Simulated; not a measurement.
# AlSiH4O: results and run times by method

AlSiH4O has 7 atoms, and is taken here with a charge of −1 and with spin multiplicity 1. A run at the CCSD(T)/def2-TZVPPD level (204 basis functions) finished in 33 s, on 2 threads of an Intel Xeon Platinum 8488C (Sapphire Rapids).

Neighbour distances: Al–Si 2.56 Å, Si–O 1.69 Å, Al–H 1.64 to 1.67 Å, O–H 0.97 Å. Single points, computed with an electronic-structure code. Settings: def2-TZVPPD (204 functions). Each one ran with 2 threads of an Intel Xeon Platinum 8488C (Sapphire Rapids).
- PBE-D4: 1.6 s; energy −609.26502 hartree
- r²SCAN-D4: 2.8 s; energy −609.53320 hartree
- B3LYP-D4: 2.8 s; energy −609.69017 hartree
- PBE0-D4: 2.5 s; energy −609.31113 hartree, HOMO–LUMO gap 2.69 eV
- ωB97M-V: 8.0 s; energy −609.55976 hartree
- CCSD(T) (11 frozen orbitals): 33 s; energy −608.61691 hartree, correlation energy −0.52248 hartree

At the same numerical settings on the same kind of machine, r²SCAN-D4 took about 1.7 times as long as PBE-D4, ωB97M-V about 4.9 times and CCSD(T) about 20 times.

The CCSD(T) run was launched with `dft run in.yaml --threads 2 --pin off --events-out ev --progress --plain --max-ram 4352MiB`.

Each time is the wall time of a single run on a shared host, where other jobs can slow it. The times of the program are those of a development build of December 2026. Unless noted, its times include a search for a lower state from other starts. The results hold for the settings shown, and need not be converged.
